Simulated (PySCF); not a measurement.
# C5H10OSSi at 3 levels of theory: results, times and hardware

C5H10OSSi (SMILES C#C[SiH](OCC)SC) has 18 atoms, and is taken here as neutral and with spin multiplicity 1. An NMR calculation at the PBE0/pcSseg-1 level (200 basis functions) needed 33 s in PySCF, on 1 thread of an Arm Neoverse V2.

Neighbour distances include: Si–S 2.13 Å, Si–O 1.61 Å, C–S 1.82 Å, Si–C 1.86 Å. NMR calculations, run with PySCF 2.14.0 (with in-house routines). Settings: density fitting. Each one ran with 1 thread of an Arm Neoverse V2.
- PBE0 (pcSseg-1, 200 functions; continuum solvent, dichloromethane): 33 s; mean C shielding 130.0 ppm, mean H shielding 29.05 ppm, HOMO–LUMO gap 6.42 eV
- WP04 (pcSseg-1, 200 functions; continuum solvent, chloroform): 33 s; mean C shielding 120.0 ppm, mean H shielding 29.50 ppm, HOMO–LUMO gap 5.61 eV
- ωB97X-D (pcseg-1, 170 functions; continuum solvent, dichloromethane; also field gradients): 35 s; mean C shielding 141.4 ppm, mean H shielding 29.28 ppm, HOMO–LUMO gap 10.01 eV

No ratio to PBE0/pcSseg-1 is drawn for WP04/pcSseg-1 or ωB97X-D/pcseg-1, since the runs differ in settings.

Times are wall-clock times, each measured once on a host shared with other jobs, which makes it rough. Results belong to these settings; their convergence is not shown here.
